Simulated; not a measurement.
# C4H6FNSe: results and run times by method

C4H6FNSe (SMILES N#CC([SeH])CCF) has 13 atoms, and is taken here as neutral and with spin multiplicity 1. A run at the CCSD(T)/def2-SVP level (146 basis functions) finished in 80 s, on 2 threads of an Intel Xeon at 2.7 GHz.

Neighbour distances include: C–Se 2.00 Å, C–F 1.39 Å, C–N 1.16 Å, C–C 1.46 to 1.54 Å. Single points, computed with an electronic-structure code. Each one ran with 2 threads of an Intel Xeon at 2.7 GHz.

| Method | Basis | Energy (hartree) | Correlation energy (hartree) | Wall time | Notes |
| --- | --- | --- | --- | --- | --- |
| MP2 | def2-TZVPP (318 functions) | −2710.16982 | −1.37097 | 23 s | 15 frozen orbitals |
| CCSD(T) | def2-SVP (146 functions) | −2709.33874 | −1.19922 | 80 s | 15 frozen orbitals |

No cost ratio is given, since the runs differ in settings.

Another geometry was used too. Neighbour distances include: C–Se 2.01 Å, C–F 1.37 Å, C–N 1.14 Å, C–C 1.44 to 1.53 Å. Single point, run with an electronic-structure code. Settings: def2-SVP (146 functions); no search from other starts. r²SCAN-D4 took 2.5 s on 2 threads of an Intel Xeon at 2.7 GHz. Result: energy −2711.45360 hartree.

The CCSD(T)/def2-SVP run was launched with `dft run input.yaml --threads 2 --pin off --max-ram 5220MiB --events-out events.jsonl --progress --plain --runs-dir runs`.

Each time is the wall time of a single run on a host shared with other jobs, which makes it rough. The program was a development build of December 2026, and later builds may differ in speed. Unless noted, its times include a search for a lower state from other starts. The results hold for the settings shown, and need not be converged.
